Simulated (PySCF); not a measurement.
# ErN6H18: results and run times by method

ErN6H18 has 25 atoms, and is taken here with a charge of +3 and with spin multiplicity 1. A run at the CAM-B3LYP level (207 basis functions) finished in 24 s in PySCF, on 4 threads of an AMD EPYC 9R14 (Zen 4), building on an earlier run.

Neighbour distances: Er–N 2.52 Å, N–H 1.04 Å. Single points with forces, run with PySCF 2.14.0. Settings: Er lcecp-1-SVP with ECP57, N def2-SVP, H def2-SVP (207 functions); density fitting; 11 f electrons in the core, outside the multiplicity; started from an earlier run. Each one ran with 4 threads of an AMD EPYC 9R14 (Zen 4).
- BLYP: 18 s; energy −376.40809 hartree, HOMO–LUMO gap 6.37 eV
- HF: 7.0 s; energy −374.08560 hartree, HOMO–LUMO gap 16.61 eV
- CAM-B3LYP: 24 s; energy −376.40661 hartree, HOMO–LUMO gap 11.62 eV
- TPSSh: 30 s; energy −376.60061 hartree, HOMO–LUMO gap 7.79 eV

No ratio to BLYP is drawn for CAM-B3LYP or TPSSh, because of a start from an earlier run.

The CAM-B3LYP run was launched with `OMP_NUM_THREADS=4 python run.py`.

Each time is the wall time of a single run on a host shared with other jobs, which makes it rough. The results hold for the settings shown, and need not be converged.
